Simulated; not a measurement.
Timings for CH5FSSi: HF and r²SCAN

CH5FSSi has 9 atoms, and is taken here as neutral and with spin multiplicity 1. A run at the r²SCAN-D4/def2-SVP level (89 basis functions) finished in 0.72 s, on 2 threads of an Intel Xeon 6975P-C (Granite Rapids). Every run below took under ten seconds.

Neighbour distances: Si–F 1.66 Å, Si–C 1.91 Å, S–H 1.32 to 1.34 Å, C–H 1.09 Å. No bond of normal length joins CH3FSi and H2S, which come within 2.75 Å. Single points, computed with an electronic-structure code. Each one ran with 2 threads of an Intel Xeon 6975P-C (Granite Rapids).

Method     Basis                    Energy (hartree)  Wall time  Notes
r²SCAN-D4  def2-SVP (89 functions)  −828.19880        0.72 s     no search from other starts
HF         STO-3G (33 functions)    −817.08515        0.10 s

No ratio is drawn from the two times, since the runs differ in settings.

The r²SCAN-D4/def2-SVP run was launched with:
    dft run input.yaml --threads 2 --pin off --max-ram 4350MiB --events-out events.jsonl --progress --plain --runs-dir runs

Times are wall-clock times, each measured once on a shared host, where other jobs can slow it. The times of the program are those of a development build of December 2026. Unless noted, its times include a search for a lower state from other starts. Results belong to these settings; their convergence is not shown here.
